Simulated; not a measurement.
# CrHO3F at 2 levels of theory: results, times and hardware

CrHO3F has 6 atoms, and is taken here with a charge of +1 and with spin multiplicity 2. A run at the MP2/def2-TZVPP level (202 basis functions) took 90 s, on 4 threads of an Intel Xeon at 2.8 GHz. Every run below took under five minutes.

Neighbour distances: Cr–F 1.71 Å, Cr–O 1.54 to 1.73 Å, O–H 0.97 Å. Single points, run with an electronic-structure code. Settings: unrestricted. Hardware for each run: 4 threads of an Intel Xeon at 2.8 GHz.
- r²SCANh (def2-mTZVPP, 134 functions): 7.0 s; energy −1370.16085 hartree
- MP2 (def2-TZVPP, 202 functions; 9 frozen orbitals): 90 s; energy −1368.96451 hartree, correlation energy −1.41423 hartree

No cost ratio is given, since the runs differ in settings. ⟨S²⟩ of the unrestricted determinant reaches 2.47, against 0.75 for a pure spin state.

The MP2/def2-TZVPP run was launched with `dft run in.yaml --threads 4 --pin off --events-out ev --progress --plain --max-ram 10444MiB`.

Times are wall-clock times, each measured once on a host shared with other jobs, which makes it rough. The program was a development build of December 2026, and later builds may differ in speed. Unless noted, its times include a search for a lower state from other starts. Results belong to these settings; their convergence is not shown here.
